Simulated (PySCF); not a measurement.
# Timings for C6H9N2O: LC-ωPBE and PBE0

C6H9N2O (SMILES Cn1cc(C=O)c[n+]1C) has 18 atoms, and is taken here with a charge of +1 and with spin multiplicity 1. An NMR calculation at the PBE0/pcSseg-1 level (198 basis functions) took 31 s in PySCF, on 1 thread of an Arm Neoverse V1. Every run below took under a minute.

Neighbour distances include: N–N 1.35 Å, C–O 1.19 Å, C–N 1.33 to 1.43 Å, C–C 1.39 to 1.48 Å. NMR calculations with field gradients, computed with PySCF 2.14.0 (with in-house routines). Settings: pcSseg-1 (198 functions); density fitting. Each one ran with 1 thread of an Arm Neoverse V1.

| Method | Mean C shielding (ppm) | Mean H shielding (ppm) | HOMO–LUMO gap (eV) | Wall time |
| --- | --- | --- | --- | --- |
| LC-ωPBE | 73.9 | 25.91 | 10.72 | 57 s |
| PBE0 | 73.8 | 25.85 | 5.70 | 31 s |

No cost ratio is given, since the runs differ in settings.

Each time is the wall time of a single run on a shared host, where other jobs can slow it. Results belong to these settings; their convergence is not shown here.
